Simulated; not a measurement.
How long does MP2 take for Na6Mo?

Na6Mo has 7 atoms, and is taken here with a charge of +1 and with spin multiplicity 2. A run at the MP2/def2-TZVP level (232 basis functions) needed 16 s, on 4 threads of an Arm Neoverse V2, building on an earlier run. Every run below took under five minutes.

Neighbour distances: Na–Mo 3.12 to 3.18 Å, Na–Na 3.50 to 3.86 Å. Single points, run with an electronic-structure code. Settings: unrestricted; no search from other starts. Hardware for each run: 4 threads of an Arm Neoverse V2.

Method      Basis                      Energy (hartree)  Correlation energy (hartree)  Wall time  Notes
BLYP-D4     def2-TZVP (232 functions)  −1041.74157       –                             23 s       core potential; started from an earlier run
PBE-D4      def2-TZVP (232 functions)  −1041.10219       –                             24 s       core potential; started from an earlier run; also forces
r²SCAN-D4   def2-TZVP (232 functions)  −1041.61511       –                             58 s       core potential; started from an earlier run
HF          STO-3G (81 functions)      −4894.38331       –                             4.4 s
PBE0-D4     def2-TZVP (232 functions)  −1041.14609       –                             33 s       core potential; started from an earlier run
r²SCANh-D4  def2-TZVP (232 functions)  −1041.57942       –                             69 s       core potential; started from an earlier run
B2PLYP      def2-TZVP (232 functions)  −1041.20025       –                             24 s       6 frozen orbitals; core potential; started from an earlier run
MP2         def2-TZVP (232 functions)  −1039.88073       −1.33763                      16 s       6 frozen orbitals; core potential; started from an earlier run

No ratio to PBE-D4/def2-TZVP is drawn for the higher levels, since the runs differ in settings. ⟨S²⟩ of the unrestricted determinant reaches 4.74, against 0.75 for a pure spin state.

The MP2/def2-TZVP run was launched with:
    dft run in.yaml --threads 4 --pin off --events-out ev --progress --plain --max-ram 4787MiB

Each time is the wall time of a single run on a shared host, where other jobs can slow it. The times of the program are those of a development build of December 2026. The results hold for the settings shown, and need not be converged.
